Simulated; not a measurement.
Si3N3H12 at 11 levels of theory: results, times and hardware

Si3N3H12 has 18 atoms, and is taken here as neutral and with spin multiplicity 2. A run at the CCSD(T)/def2-TZVPP level (387 basis functions) took 81 s, on one NVIDIA H100 GPU and 4 threads of an AMD EPYC 7R13 (Zen 3). Every run below took under five minutes.

Neighbour distances: Si–N 1.73 to 1.74 Å, Si–H 1.48 to 1.50 Å, N–H 1.01 Å. No bond of normal length joins Si3N2H9 and NH3, which come within 2.77 Å. Single points, computed with an electronic-structure code. Settings: unrestricted. Each one ran with one NVIDIA H100 GPU and 4 threads of an AMD EPYC 7R13 (Zen 3).

Method     Basis                       Energy (hartree)  Correlation energy (hartree)  Wall time  Notes
LDA        def2-TZVPP (387 functions)  −1035.18664       –                             6.5 s
PBE-D4     def2-TZVPP (387 functions)  −1039.44659       –                             6.0 s
B97M-V     def2-TZVPP (387 functions)  −1039.85486       –                             12 s
r²SCAN-D4  def2-TZVPP (387 functions)  −1039.93587       –                             6.5 s
B3LYP-D4   def2-TZVPP (387 functions)  −1040.20842       –                             22 s
PBE0-D4    def2-TZVPP (387 functions)  −1039.55069       –                             18 s
ωB97M-V    def2-TZVPP (387 functions)  −1039.95367       –                             27 s
PBE-QIDH   def2-TZVPP (387 functions)  −1039.26498       –                             20 s       18 frozen orbitals
MP2        def2-QZVPP (741 functions)  −1038.43793       −1.09295                      7.0 s      18 frozen orbitals
RPA@PBE    def2-TZVPP (387 functions)  −1039.00257       −1.78204                      8.0 s      18 frozen orbitals
CCSD(T)    def2-TZVPP (387 functions)  −1038.44342       −1.13499                      81 s       18 frozen orbitals

No ratio to PBE-D4/def2-TZVPP is drawn for the higher levels, because of different settings or searches for a lower state. A busy host probably lengthened several of these runs.

The CCSD(T)/def2-TZVPP run was launched with:
    dft run in.yaml --threads 4 --pin off --events-out ev --progress --plain --max-ram 46080MiB --backend cuda --devices 0, --max-vram 37GiB

Each time is the wall time of a single run on a shared host, where other jobs can slow it. Other jobs may have used the GPU too. The times of the program are those of a development build of December 2026. Unless noted, its times include a search for a lower state from other starts. The results hold for the settings shown, and need not be converged.
